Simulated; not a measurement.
CH6Si2Te at 4 levels of theory: results, times and hardware

CH6Si2Te (SMILES C1[SiH2][Te][SiH2]1) has 10 atoms, and is taken here as neutral and with spin multiplicity 1. A run at the CCSD(T)/def2-SVP level (106 basis functions) took 8.1 s, on 2 threads of an Intel Xeon at 2.7 GHz.

Neighbour distances: Si–Te 2.53 Å, Si–C 1.90 Å, Si–H 1.49 Å, C–H 1.10 Å. Single points, computed with an electronic-structure code. Settings: core potential. Each run used 2 threads of an Intel Xeon at 2.7 GHz.

Method   Basis                       Energy (hartree)  Correlation energy (hartree)  HOMO–LUMO gap (eV)  Dipole (D)  Wall time  Notes
PBE0     def2-TZVPD (236 functions)  −888.52436        –                             5.34                1.74        11 s       also forces
MP2      def2-TZVPP (249 functions)  −887.19388        −0.88163                      –                   –           9.0 s      15 frozen orbitals
CCSD(T)  def2-SVP (106 functions)    −886.57383        −0.52302                      –                   –           8.1 s      15 frozen orbitals

No ratio to PBE0/def2-TZVPD is drawn for MP2/def2-TZVPP or CCSD(T)/def2-SVP, since the runs differ in settings.

Another geometry was used too. Neighbour distances: Si–Te 2.51 Å, Si–C 1.91 Å, Si–H 1.46 Å, C–H 1.09 Å. Single point, run with an electronic-structure code. Settings: def2-SVP (106 functions); no search from other starts; core potential. r²SCAN-D4 took 2.0 s on 2 threads of an Intel Xeon at 2.7 GHz. Result: energy −888.57380 hartree.

The CCSD(T)/def2-SVP run was launched with:
    dft run input.yaml --threads 2 --pin off --max-ram 4350MiB --events-out events.jsonl --progress --plain --runs-dir runs

Times are wall-clock times, each measured once on a host shared with other jobs, which makes it rough. The times of the program are those of a development build of December 2026. Unless noted, its times include a search for a lower state from other starts. The results hold for the settings shown, and need not be converged.
